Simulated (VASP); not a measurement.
# What PBE and r²SCAN cost for B3Si2

The system is a crystal of composition B3Si2. A run at the r²SCAN level (5 atoms, 12×12×6 k mesh) finished in 2.4 min in VASP, with 2 MPI ranks on an Intel Xeon Platinum 8488C (Sapphire Rapids).

Starting cell: 5 atoms, space group R-3m, edges of 5.966 Å, angles of 35.3°, 12.67 Å³ per atom. Relaxation of cell and atoms, run with VASP 6.6.1. Settings: plane waves to 520 eV with PAW (B, Si); a 6×6×6 k mesh; no spin polarisation. PBE took 2.2 min with 1 MPI rank on an Intel Xeon Platinum 8488C (Sapphire Rapids). Result: relaxed volume 11.04 Å³/atom, no gap.

Another cell: 5 atoms, space group P-3m1, edges of 3.071, 3.071 and 5.784 Å, angles of 90°, 90° and 120°, 9.45 Å³ per atom. Single point with forces and stress, computed with VASP 6.6.1. Settings: plane waves to 520 eV with PAW (B, Si); a 12×12×6 k mesh; no spin polarisation. r²SCAN took 2.4 min with 2 MPI ranks on an Intel Xeon Platinum 8488C (Sapphire Rapids). Result: no gap, pressure −2.5 GPa, largest force 0.064 eV/Å.

The r²SCAN run was launched with `mpirun -np 2 vasp_std > vasp.out`.

Times are wall-clock times, each measured once on a shared host, where other jobs can slow it. Results belong to these settings; their convergence is not shown here.
